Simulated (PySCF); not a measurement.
# Timings for C5H8F2O4: ωB97X-D and B3LYP

C5H8F2O4 (SMILES CC1(OC(F)F)OCOCO1) has 19 atoms, and is taken here as neutral and with spin multiplicity 1. A run at the B3LYP/def2-SVP level (194 basis functions) needed 17 s in PySCF, on 1 thread of an Arm Neoverse V1. Every run below took under a minute.

Neighbour distances: C–F 1.36 Å, C–O 1.33 to 1.46 Å, C–C 1.52 Å, C–H 1.09 to 1.11 Å. NMR calculation, computed with PySCF 2.14.0 (with in-house routines). Settings: 6-31G* (170 functions); density fitting. ωB97X-D took 40 s on 1 thread of an Arm Neoverse V1. Result: mean C shielding 111.7 ppm, mean H shielding 28.35 ppm, HOMO–LUMO gap 14.68 eV.

The geometry is the same as above. Single point, run with PySCF 2.14.0 (with in-house routines). Settings: def2-SVP (194 functions); density fitting. B3LYP took 17 s on 1 thread of an Arm Neoverse V1. Result: energy −695.38093 hartree, HOMO–LUMO gap 9.46 eV, dipole 1.80 D.

Each time is the wall time of a single run on a host shared with other jobs, which makes it rough. The results hold for the settings shown, and need not be converged.
